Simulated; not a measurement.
# What PBE and PBE0 cost for C23H18N6

C23H18N6 has 47 atoms, and is taken here with a charge of −1 and with spin multiplicity 2. A run at the PBE0-D4/def2-TZVP level (1007 basis functions) took 20 s, on one NVIDIA H100 GPU and 2 threads of an AMD EPYC 7R13 (Zen 3). Every run below took under a minute.

Neighbour distances: C–N 1.17 to 1.45 Å, C–C 1.39 to 1.48 Å, C–H 1.10 to 1.11 Å. Single points, computed with an electronic-structure code. Settings: def2-TZVP (1007 functions); unrestricted; no search from other starts; density fitting. Each one ran with one NVIDIA H100 GPU and 2 threads of an AMD EPYC 7R13 (Zen 3).
- PBE-D4 (started from an earlier run): 12 s; energy −1214.84259 hartree
- PBE0-D4: 20 s; energy −1214.88559 hartree

No ratio is drawn from the two times, since the runs differ in settings.

The PBE0-D4 run was launched with `dft run in.yaml --threads 2 --pin off --events-out ev --progress --plain --max-ram 32768MiB --backend cuda --devices 0, --max-vram 18GiB`.

Times are wall-clock times, each measured once on a shared host, where other jobs can slow it. Other jobs may have used the GPU too. The times of the program are those of a development build of December 2026. The results hold for the settings shown, and need not be converged.
